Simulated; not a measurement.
# CH2B: results and run times by method

CH2B (SMILES B=[CH-]) has 4 atoms, and is taken here with a charge of −1 and with spin multiplicity 1. A run at the CCSD(T)/def2-TZVPPD level (108 basis functions) finished in 1.4 s, on 2 threads of an Intel Xeon Platinum 8375C (Ice Lake).

Neighbour distances: B–C 1.32 Å, C–H 1.07 Å, B–H 1.19 Å. Single points, run with an electronic-structure code. Settings: def2-TZVPPD (108 functions). Each one ran with 2 threads of an Intel Xeon Platinum 8375C (Ice Lake).
- PBE-D4: 0.60 s; energy −64.01437 hartree
- r²SCAN-D4: 0.80 s; energy −64.06462 hartree
- B3LYP-D4: 1.1 s; energy −64.12521 hartree
- PBE0-D4: 0.55 s; energy −64.01961 hartree, HOMO–LUMO gap 3.80 eV
- ωB97M-V: 1.5 s; energy −64.07607 hartree
- CCSD(T) (2 frozen orbitals): 1.4 s; energy −63.95252 hartree, correlation energy −0.31388 hartree

At the same numerical settings on the same kind of machine, CCSD(T) took about 1.3 times as long as B3LYP-D4. The highest filled level lies above zero in at least one run, where the extra charge is then held only by the finite basis.

The CCSD(T) run was launched with `dft run in.yaml --threads 2 --pin off --events-out ev --progress --plain --max-ram 4352MiB`.

Times are wall-clock times, each measured once on a shared host, where other jobs can slow it. The times of the program are those of a development build of December 2026. Unless noted, its times include a search for a lower state from other starts. The results hold for the settings shown, and need not be converged.
